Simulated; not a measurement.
# How long does r²SCAN take for CH8Si3?

CH8Si3 (SMILES [SiH2]=[SiH]C[SiH3]) has 12 atoms, and is taken here as neutral and with spin multiplicity 1. A run at the r²SCAN-D4/def2-SVP level (108 basis functions) took 2.3 s, on 2 threads of an Arm Neoverse V2. Every run below took under ten seconds.

Neighbour distances: Si–Si 2.21 Å, Si–C 1.90 to 1.91 Å, Si–H 1.46 to 1.48 Å, C–H 1.09 Å. Single points, computed with an electronic-structure code. Each one ran with 2 threads of an Arm Neoverse V2.

| Method | Basis | Energy (hartree) | Wall time | Notes |
| --- | --- | --- | --- | --- |
| r²SCAN-D4 | def2-SVP (108 functions) | −910.92295 | 2.3 s | no search from other starts |
| HF | STO-3G (40 functions) | −898.78704 | 0.16 s |  |

No ratio is drawn from the two times, since the runs differ in settings.

The r²SCAN-D4/def2-SVP run was launched with `dft run input.yaml --threads 2 --pin off --max-ram 4350MiB --events-out events.jsonl --progress --plain --runs-dir runs`.

Times are wall-clock times, each measured once on a host shared with other jobs, which makes it rough. The program was a development build of December 2026, and later builds may differ in speed. Unless noted, its times include a search for a lower state from other starts. The results hold for the settings shown, and need not be converged.
